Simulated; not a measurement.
# GaPH6O3 at 2 levels of theory: results, times and hardware

GaPH6O3 (SMILES O[P+](O)(O)[GaH3-]) has 11 atoms, and is taken here as neutral and with spin multiplicity 1. A run at the r²SCAN-D4/def2-SVP level (122 basis functions) finished in 2.5 s, on 2 threads of an Arm Neoverse V2. Every run below took under ten seconds.

Neighbour distances: Ga–P 2.47 Å, P–O 1.58 to 1.61 Å, Ga–H 1.54 to 1.57 Å, O–H 0.96 Å. Single points, run with an electronic-structure code. Hardware for each run: 2 threads of an Arm Neoverse V2.

| Method | Basis | Energy (hartree) | HOMO–LUMO gap (eV) | Wall time | Notes |
| --- | --- | --- | --- | --- | --- |
| r²SCAN-D4 | def2-SVP (122 functions) | −2494.85306 | 6.23 | 2.5 s | no search from other starts |
| HF | STO-3G (48 functions) | −2462.77503 | – | 0.26 s |  |

No ratio is drawn from the two times, since the runs differ in settings.

The r²SCAN-D4/def2-SVP run was launched with `dft run input.yaml --threads 2 --pin off --max-ram 5220MiB --events-out events.jsonl --progress --plain --runs-dir runs`.

Each time is the wall time of a single run on a host shared with other jobs, which makes it rough. The times of the program are those of a development build of December 2026. Unless noted, its times include a search for a lower state from other starts. Results belong to these settings; their convergence is not shown here.
